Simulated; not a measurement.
# Timings for CoZn7O8: PBE and r²SCAN

The system is a crystal of composition CoZn7O8. A run at the r²SCAN level (16 atoms, 6×6×6 k mesh) needed 22 s, on 8 threads of an AMD EPYC 9R45 (Zen 5). Every run below took under five minutes.

Cell: 16 atoms, space group P3m1, edges of 5.293, 6.562 and 6.562 Å, angles of 120°, 90° and 90°, 12.34 Å³ per atom. Single points with forces, stress, bands on a path and populations, run with an electronic-structure code. Settings: a 6×6×6 k mesh; spin-polarised.

| Method | Basis | Gap (eV) | Pressure (GPa) | Net moment (μB) | Wall time | Hardware | Notes |
| --- | --- | --- | --- | --- | --- | --- | --- |
| PBE+U | PAW, 420 eV | 0.67 | 0.0 | 3.00 | 1.8 min | 4 threads, Intel Xeon 6975P-C (Granite Rapids) | U = 3.32 eV on Co |
| r²SCAN | PAW, 500 eV | none | −5.9 | 3.01 | 22 s | 8 threads, AMD EPYC 9R45 (Zen 5) |  |

No ratio is drawn from the two times, since the runs differ in hardware and settings.

The r²SCAN run was launched with `dft run input.yaml --threads 8 --pin off --max-ram 22528MiB --backend cpu --events-out ev --progress --plain --runs-dir out`.

Each time is the wall time of a single run on a host shared with other jobs, which makes it rough. The times of the program are those of a development build of December 2026. With spin, its times can include a search for a lower state. Gaps are read on the k mesh, which can miss the band edges. Some runs may not have reached the lowest state. The results hold for the settings shown, and need not be converged.
